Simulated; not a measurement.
CHF3O3S at 11 levels of theory: results, times and hardware

CHF3O3S has 9 atoms, and is taken here with a charge of +1 and with spin multiplicity 2. A run at the CCSD(T)/def2-SVP level (121 basis functions) finished in 58 s, on 8 threads of an Arm Neoverse V2.

Neighbour distances: S–O 1.45 to 1.59 Å, C–F 1.27 to 1.28 Å, O–H 0.99 Å. No bond of normal length joins HSO3 and CF3, which come within 2.36 Å. Single points, run with an electronic-structure code. Settings: def2-SVP (121 functions); unrestricted. Each one ran with 8 threads of an Arm Neoverse V2.

Method   Energy (hartree)  Correlation energy (hartree)  Wall time  Notes
BLYP     −961.01223        –                             1.5 s
PBE      −960.37001        –                             1.4 s
r²SCAN   −960.78900        –                             3.3 s
HF       −957.76351        –                             3.3 s
B3LYP    −961.05179        –                             1.8 s
PBE0-D4  −960.36105        –                             1.9 s
ωB97M-V  −960.87983        –                             7.2 s
B2PLYP   −960.45899        –                             2.7 s      12 frozen orbitals
MP2      −959.15297        −1.38945                      3.3 s      12 frozen orbitals
RPA@PBE  −959.70474        −2.04834                      2.4 s      12 frozen orbitals
CCSD(T)  −959.20619        −1.44268                      58 s       12 frozen orbitals

No ratio to PBE is drawn for the higher levels, because of different settings or searches for a lower state. MP2 gives 96 % of the correlation energy of CCSD(T).

The CCSD(T) run was launched with:
    dft run job.yaml --threads 8 --pin off --max-ram 17400MiB --events-out events.jsonl --progress --plain --runs-dir runs

Each time is the wall time of a single run on a host shared with other jobs, which makes it rough. The times of the program are those of a development build of December 2026. Unless noted, its times include a search for a lower state from other starts. The results hold for the settings shown, and need not be converged.
